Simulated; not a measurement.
# Timings for Si3H2F2: r²SCAN, CCSD(T) and more

Si3H2F2 (SMILES F[SiH](F)[SiH]=[Si]) has 7 atoms, and is taken here as neutral and with spin multiplicity 1. A run at the CCSD(T)/def2-SVP level (92 basis functions) finished in 9.0 s, on 1 thread of an Arm Neoverse V2. Every run below took under a minute.

Neighbour distances: Si–Si 2.22 to 2.27 Å, Si–F 1.62 to 1.70 Å, Si–H 1.48 to 1.49 Å. Single points, run with an electronic-structure code. Hardware for each run: 1 thread of an Arm Neoverse V2.

| Method | Basis | Energy (hartree) | Correlation energy (hartree) | Wall time | Notes |
| --- | --- | --- | --- | --- | --- |
| MP2 | def2-TZVPP (216 functions) | −1067.81249 | −0.82978 | 11 s | 17 frozen orbitals |
| CCSD(T) | def2-SVP (92 functions) | −1067.11143 | −0.69621 | 9.0 s | 17 frozen orbitals |

No ratio is drawn from the two times, since the runs differ in settings.

Another geometry was used too. Neighbour distances: Si–Si 2.20 to 2.28 Å, Si–F 1.62 Å, Si–H 1.45 to 1.50 Å. Single point, run with an electronic-structure code. Settings: def2-SVP (92 functions); no search from other starts. r²SCAN-D4 took 3.6 s on 1 thread of an Arm Neoverse V2. Result: energy −1068.77796 hartree, HOMO–LUMO gap 1.00 eV.

The CCSD(T)/def2-SVP run was launched with `dft run input.yaml --threads 1 --pin off --max-ram 2610MiB --events-out events.jsonl --progress --plain --runs-dir runs`.

Times are wall-clock times, each measured once on a shared host, where other jobs can slow it. The program was a development build of December 2026, and later builds may differ in speed. Unless noted, its times include a search for a lower state from other starts. The results hold for the settings shown, and need not be converged.
